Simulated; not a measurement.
# Timings for HfPH4OF3: HF and r²SCAN

HfPH4OF3 has 10 atoms, and is taken here as neutral and with spin multiplicity 1. A geometry optimisation at the r²SCAN/def2-SVP level (126 basis functions) needed 56 s, on 4 threads of an Arm Neoverse V2. Every run below took under five minutes.

Neighbour distances at the start: Hf–P 2.58 Å, Hf–F 1.90 to 1.91 Å, P–H 1.43 Å, O–H 0.97 to 0.99 Å. No bond of normal length joins HfPH2F3 and H2O, which come within 2.62 Å. Geometry optimisation, computed with an electronic-structure code. Settings: def2-SVP (126 functions); core potential. r²SCAN took 56 s on 4 threads of an Arm Neoverse V2. Result: energy −766.25919 hartree, dipole 5.05 D.

Neighbour distances at the start: Hf–P 2.59 Å, Hf–F 1.91 to 1.92 Å, P–H 1.41 to 1.42 Å, O–H 0.95 to 0.97 Å. No bond of normal length joins HfPH2F3 and H2O, which come within 2.63 Å. Geometry optimisation, run with an electronic-structure code. Settings: def2-SVP (126 functions); core potential. HF took 61 s on 2 threads of an Arm Neoverse V1. Result: energy −763.60474 hartree, dipole 5.90 D.

The r²SCAN run was launched with `dft run input.yaml --threads 4 --pin off --max-ram 5120MiB --backend cpu --events-out ev --progress --plain --runs-dir out`.

Each time is the wall time of a single run on a shared host, where other jobs can slow it. The times of the program are those of a development build of December 2026. Unless noted, its times include a search for a lower state from other starts. The results hold for the settings shown, and need not be converged.
